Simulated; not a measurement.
Timings for CH8AlN: PBE, PBE0 and more

CH8AlN has 11 atoms, and is taken here as neutral and with spin multiplicity 3, which need not be its ground state. A run at the PBE0-D4/def2-TZVP level (147 basis functions) took 4.3 s, on 4 threads of an Arm Neoverse V2.

Neighbour distances include: Al–N 2.04 Å, C–N 1.48 Å, Al–H 1.60 Å, N–H 1.02 Å. Single points, run with an electronic-structure code. Settings: def2-TZVP (147 functions); unrestricted; no search from other starts. Each run used 4 threads of an Arm Neoverse V2.

Method     Energy (hartree)  Wall time  Notes
PBE-D4     −339.66473        1.8 s      started from an earlier run
r²SCAN-D4  −339.83986        3.8 s      started from an earlier run
PBE0-D4    −339.69039        4.3 s

No ratio to PBE-D4 is drawn for r²SCAN-D4 or PBE0-D4, because of different settings or a start from an earlier run.

The PBE0-D4 run was launched with:
    dft run in.yaml --threads 4 --pin off --events-out ev --progress --plain --max-ram 3916MiB

Each time is the wall time of a single run on a shared host, where other jobs can slow it. The program was a development build of December 2026, and later builds may differ in speed. Results belong to these settings; their convergence is not shown here.
